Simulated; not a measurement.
# What PBE and r²SCAN cost for LiZn

The system is a crystal of composition LiZn. A relaxation of cell and atoms at the r²SCAN level (4 atoms, 14×14×14 k mesh) finished in 99 s, on 1 thread of an Arm Neoverse V2. Every run below took under five minutes.

Starting cell: 4 atoms, space group Fd-3m, edges of 4.400 Å, angles of 60°, 15.05 Å³ per atom. Relaxations of cell and atoms, run with an electronic-structure code. Settings: a 14×14×14 k mesh; no spin polarisation.
- PBE (plane waves to 420 eV with PAW): 36 s on 1 thread of an Arm Neoverse V1; relaxed volume 14.62 Å³/atom, no gap
- r²SCAN (plane waves to 500 eV with PAW): 99 s on 1 thread of an Arm Neoverse V2; relaxed volume 14.16 Å³/atom, no gap

No cost ratio is given, since the runs differ in hardware and settings.

The r²SCAN run was launched with `dft run input.yaml --threads 1 --pin off --max-ram 3072MiB --backend cpu --events-out ev --progress --plain --runs-dir out`.

Times are wall-clock times, each measured once on a shared host, where other jobs can slow it. The program was a development build of December 2026, and later builds may differ in speed. The results hold for the settings shown, and need not be converged.
